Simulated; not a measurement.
# How long does CCSD(T) take for BHS?

BHS has 3 atoms, and is taken here as neutral and with spin multiplicity 5, which need not be its ground state. A run at the CCSD(T)/def2-QZVPP level (157 basis functions) finished in 9.5 s, on 4 threads of an Arm Neoverse V1. Every run below took under a minute.

Neighbour distances: B–S 1.77 Å, B–H 1.20 Å. Single points, computed with an electronic-structure code. Settings: unrestricted.

| Method | Basis | Energy (hartree) | Correlation energy (hartree) | Dipole (D) | Wall time | Hardware | Notes |
| --- | --- | --- | --- | --- | --- | --- | --- |
| PBE | cc-pVDZ (37 functions) | −423.15157 | – | – | 1.2 s | 1 thread, AMD EPYC 7R13 (Zen 3) |  |
| r²SCAN | cc-pVDZ (37 functions) | −423.32918 | – | 2.99 | 2.4 s | 1 thread, AMD EPYC 7R13 (Zen 3) | also forces |
| HF | cc-pVDZ (37 functions) | −422.58781 | – | – | 0.24 s | 1 thread, AMD EPYC 7R13 (Zen 3) |  |
| B3LYP | cc-pVDZ (37 functions) | −423.38327 | – | – | 0.86 s | 1 thread, AMD EPYC 7R13 (Zen 3) |  |
| CAM-B3LYP | cc-pVDZ (37 functions) | −423.35064 | – | – | 0.94 s | 1 thread, AMD EPYC 7R13 (Zen 3) |  |
| ωB97M-V | cc-pVDZ (37 functions) | −423.31620 | – | 3.47 | 3.1 s | 1 thread, AMD EPYC 7R13 (Zen 3) | also forces |
| B2PLYP | cc-pVDZ (37 functions) | −423.19244 | – | – | 1.4 s | 1 thread, AMD EPYC 7R13 (Zen 3) | 6 frozen orbitals |
| RPA@PBE | cc-pVDZ (37 functions) | −422.86857 | −0.30362 | – | 1.7 s | 1 thread, AMD EPYC 7R13 (Zen 3) | 6 frozen orbitals |
| CCSD(T) | cc-pVDZ (37 functions) | −422.76862 | −0.18081 | – | 1.8 s | 1 thread, AMD EPYC 7R13 (Zen 3) | 6 frozen orbitals; also forces |
| CCSD(T) | def2-QZVPP (157 functions) | −422.86823 | −0.24963 | – | 9.5 s | 4 threads, Arm Neoverse V1 | 6 frozen orbitals |
| CCSDT(Q) | cc-pVDZ (37 functions) | −422.76982 | −0.18201 | – | 9.5 s | 1 thread, AMD EPYC 7R13 (Zen 3) | 6 frozen orbitals |
| CCSDTQ | cc-pVDZ (37 functions) | −422.76984 | −0.18203 | – | 21 s | 1 × NVIDIA H100 + 2 threads, AMD EPYC 7R13 (Zen 3) | 6 frozen orbitals |

No ratio to PBE/cc-pVDZ is drawn for the higher levels, because of different hardware or settings or searches for a lower state. CCSDTQ/cc-pVDZ lies 1.22 millihartree below CCSD(T)/cc-pVDZ.

The CCSD(T)/def2-QZVPP run was launched with `dft run in.yaml --threads 4 --pin off --events-out ev --progress --plain --max-ram 9574MiB`.

Times are wall-clock times, each measured once on a shared host, where other jobs can slow it. Other jobs may have used the GPU too. The times of the program are those of a development build of December 2026. Unless noted, its times include a search for a lower state from other starts. The results hold for the settings shown, and need not be converged.
